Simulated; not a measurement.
# What HF and r²SCAN cost for BSi3H8Br

BSi3H8Br (SMILES B[SiH2][SiH]([SiH3])Br) has 13 atoms, and is taken here as neutral and with spin multiplicity 1. A run at the r²SCAN-D4/def2-SVP level (140 basis functions) took 3.0 s, on 2 threads of an Intel Xeon Platinum 8259CL (Cascade Lake). Every run below took under ten seconds.

Neighbour distances include: Si–Br 2.27 Å, Si–Si 2.33 to 2.36 Å, B–Si 1.93 Å, Si–H 1.46 to 1.48 Å. Single points, computed with an electronic-structure code. Hardware for each run: 2 threads of an Intel Xeon Platinum 8259CL (Cascade Lake).
- r²SCAN-D4 (def2-SVP, 140 functions; no search from other starts): 3.0 s; energy −3471.57427 hartree, HOMO–LUMO gap 3.25 eV
- HF (STO-3G, 58 functions): 0.53 s; energy −3430.55922 hartree

No cost ratio is given, since the runs differ in settings.

The r²SCAN-D4/def2-SVP run was launched with `dft run input.yaml --threads 2 --pin off --max-ram 5220MiB --events-out events.jsonl --progress --plain --runs-dir runs`.

Times are wall-clock times, each measured once on a shared host, where other jobs can slow it. The times of the program are those of a development build of December 2026. Unless noted, its times include a search for a lower state from other starts. Results belong to these settings; their convergence is not shown here.
